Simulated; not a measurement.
# How long does CCSD(T) take for C6H4ClFO?

C6H4ClFO (SMILES C#CC1C(O)=C(F)C1Cl) has 13 atoms, and is taken here as neutral and with spin multiplicity 1. A run at the CCSD(T)/def2-SVP level (150 basis functions) needed 43 s, on 2 threads of an Intel Xeon Gold 6455B (Sapphire Rapids). Every run below took under a minute.

Neighbour distances include: C–Cl 1.79 Å, C–F 1.31 Å, C–O 1.33 Å, C–C 1.21 to 1.57 Å. Single points, run with an electronic-structure code. Each run used 2 threads of an Intel Xeon Gold 6455B (Sapphire Rapids).

| Method | Basis | Energy (hartree) | Correlation energy (hartree) | Wall time | Notes |
| --- | --- | --- | --- | --- | --- |
| MP2 | def2-TZVPP (346 functions) | −864.97726 | −1.60093 | 13 s | 13 frozen orbitals |
| CCSD(T) | def2-SVP (150 functions) | −864.10451 | −1.36359 | 43 s | 13 frozen orbitals |

No ratio is drawn from the two times, since the runs differ in settings.

Another geometry was used too. Neighbour distances include: C–Cl 1.78 Å, C–F 1.34 Å, C–O 1.34 Å, C–C 1.20 to 1.56 Å. Single point, run with an electronic-structure code. Settings: def2-SVP (150 functions); no search from other starts. r²SCAN-D4 took 1.8 s on 2 threads of an Intel Xeon Gold 6455B (Sapphire Rapids). Result: energy −865.48460 hartree, HOMO–LUMO gap 5.28 eV.

The CCSD(T)/def2-SVP run was launched with `dft run input.yaml --threads 2 --pin off --max-ram 5220MiB --events-out events.jsonl --progress --plain --runs-dir runs`.

Times are wall-clock times, each measured once on a host shared with other jobs, which makes it rough. The program was a development build of December 2026, and later builds may differ in speed. Unless noted, its times include a search for a lower state from other starts. The results hold for the settings shown, and need not be converged.
